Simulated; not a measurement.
# Timings for Hf2Se4: PBE, MP2 and more

Hf2Se4 has 6 atoms, and is taken here as neutral and with spin multiplicity 1. A run at the MP2/def2-TZVP level (272 basis functions) needed 16 s, on 4 threads of an Arm Neoverse V2, building on an earlier run. Every run below took under a minute.

Neighbour distances: Hf–Hf 2.58 Å, Hf–Se 2.61 to 2.75 Å, Se–Se 2.41 Å. Single points, run with an electronic-structure code. Settings: def2-TZVP (272 functions); no search from other starts; core potential; started from an earlier run. Hardware for each run: 4 threads of an Arm Neoverse V2.

| Method | Energy (hartree) | Correlation energy (hartree) | HOMO–LUMO gap (eV) | Dipole (D) | Wall time | Notes |
| --- | --- | --- | --- | --- | --- | --- |
| PBE-D4 | −9701.13084 | – | 1.26 | 1.88 | 9.0 s | also forces |
| r²SCAN-D4 | −9702.51011 | – | 1.58 | – | 18 s |  |
| HSE06-D4 | −9701.36634 | – | 2.19 | – | 17 s |  |
| PBE0-D4 | −9701.35366 | – | 2.93 | – | 22 s |  |
| PBE-QIDH | −9699.89705 | – | – | – | 25 s | 36 frozen orbitals |
| MP2 | −9696.22242 | −1.69791 | – | – | 16 s | 36 frozen orbitals |

No ratio to PBE-D4 is drawn for the higher levels, since the runs differ in settings.

The MP2 run was launched with `dft run in.yaml --threads 4 --pin off --events-out ev --progress --plain --max-ram 4787MiB`.

Each time is the wall time of a single run on a host shared with other jobs, which makes it rough. The program was a development build of December 2026, and later builds may differ in speed. Results belong to these settings; their convergence is not shown here.
